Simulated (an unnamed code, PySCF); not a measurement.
C8H6 at 5 levels of theory: results, times and hardware

C8H6 (SMILES C#CC=C(C#C)C=C) has 14 atoms, and is taken here as neutral and with spin multiplicity 1. A run at the CCSD(T)/def2-SVP level (142 basis functions) finished in 96 s in the unnamed code, on 2 threads of an Arm Neoverse N1.

Neighbour distances: C–C 1.20 to 1.45 Å, C–H 1.05 to 1.08 Å. TDDFT calculations with polarisability, computed with PySCF 2.14.0 (with in-house routines). Settings: density fitting. Each one ran with 1 thread of an AMD EPYC 9R14 (Zen 4).

Method  Basis                      Lowest singlet excitation (eV)  HOMO–LUMO gap (eV)  Notes
LDA     6-31G (84 functions)       4.35                            2.98                1 singlet; Tamm–Dancoff; continuum solvent, acetone
PBE0    def2-SVPD (208 functions)  4.40                            4.58                6 singlets and 2 triplets; also fields on a grid

Another geometry was used too. Neighbour distances: C–C 1.22 to 1.46 Å, C–H 1.07 to 1.10 Å. Single points, run with the unnamed code. Each one ran with 2 threads of an Arm Neoverse N1.

Method   Basis                       Energy (hartree)  Correlation energy (hartree)  Wall time  Notes
MP2      def2-TZVPP (332 functions)  −307.61320        −1.23668                      31 s       8 frozen orbitals
CCSD(T)  def2-SVP (142 functions)    −307.16182        −1.12445                      96 s       8 frozen orbitals

No ratio is drawn from the two times, since the runs differ in settings.

Neighbour distances: C–C 1.20 to 1.45 Å, C–H 1.05 to 1.08 Å. Single point, run with the unnamed code. Settings: def2-SVP (142 functions); no search from other starts. r²SCAN-D4 took 5.4 s on 2 threads of an Arm Neoverse N1. Result: energy −307.86444 hartree, HOMO–LUMO gap 3.14 eV.

The CCSD(T)/def2-SVP run was launched with:
    dft run input.yaml --threads 2 --pin off --max-ram 5220MiB --events-out events.jsonl --progress --plain --runs-dir runs

Times are wall-clock times, each measured once on a shared host, where other jobs can slow it. The unnamed code was a development build of December 2026, and later builds may differ in speed. Unless noted, its times include a search for a lower state from other starts. The results hold for the settings shown, and need not be converged.
